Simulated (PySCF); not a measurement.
Timings for C3H5O: PBE, MP2 and more

C3H5O (SMILES [CH-]1CCO1) has 9 atoms, and is taken here with a charge of −1 and with spin multiplicity 1. A run at the MP2/jul-cc-pV(T+d)Z level (254 basis functions) finished in 16 s in PySCF, on 1 thread of an Intel Xeon at 2.5 GHz (Skylake/Cascade Lake).

Neighbour distances: C–O 1.39 to 1.56 Å, C–C 1.51 to 1.57 Å, C–H 1.10 to 1.14 Å. Single points, computed with PySCF 2.14.0.

Method  Basis                            Energy (hartree)  Correlation energy (hartree)  HOMO–LUMO gap (eV)  Wall time  Hardware                                                Notes
PBE     def2-SVP (81 functions)          −192.03204        –                             2.27                35 s       1 thread, Arm Neoverse V1                               also forces
HF      def2-SVP (81 functions)          −191.06389        –                             10.68               4.5 s      1 thread, Arm Neoverse V1                               also forces
B3LYP   6-31G* (70 functions)            −192.40410        –                             4.90                21 s       1 thread, Arm Neoverse V1                               Cartesian functions; also forces
PBE0    def2-SVP (81 functions)          −192.04753        –                             4.44                26 s       1 thread, Arm Neoverse V1                               also forces
MP2     jul-cc-pV(T+d)Z (254 functions)  −192.06885        −0.77618                      –                   16 s       1 thread, Intel Xeon at 2.5 GHz (Skylake/Cascade Lake)  4 frozen orbitals; density fitting with cc-pvdz-jkfit

With matching settings and hardware, PBE0/def2-SVP took about 0.74 times as long as PBE/def2-SVP. A ratio under one can come from fewer iterations or a quieter host. No ratio to PBE/def2-SVP is drawn for B3LYP/6-31G* or MP2/jul-cc-pV(T+d)Z, since the runs differ in hardware or settings. The highest filled level lies above zero in at least one run, where the extra charge is then held only by the finite basis.

Another geometry was used too. Neighbour distances: C–O 1.45 to 1.64 Å, C–C 1.53 to 1.62 Å, C–H 1.10 to 1.13 Å. Single point, computed with PySCF 2.14.0. Settings: ccECP-cc-pVDZ (77 functions); core potential. CCSD(T) took 97 s on 1 thread of an Intel Xeon at 2.5 GHz (Skylake/Cascade Lake). Result: energy −35.68152 hartree, correlation energy −0.65434 hartree.

A busy host probably lengthened the run of CCSD(T).

The MP2/jul-cc-pV(T+d)Z run was launched with:
    OMP_NUM_THREADS=1 python input.py

Times are wall-clock times, each measured once on a shared host, where other jobs can slow it. Results belong to these settings; their convergence is not shown here.
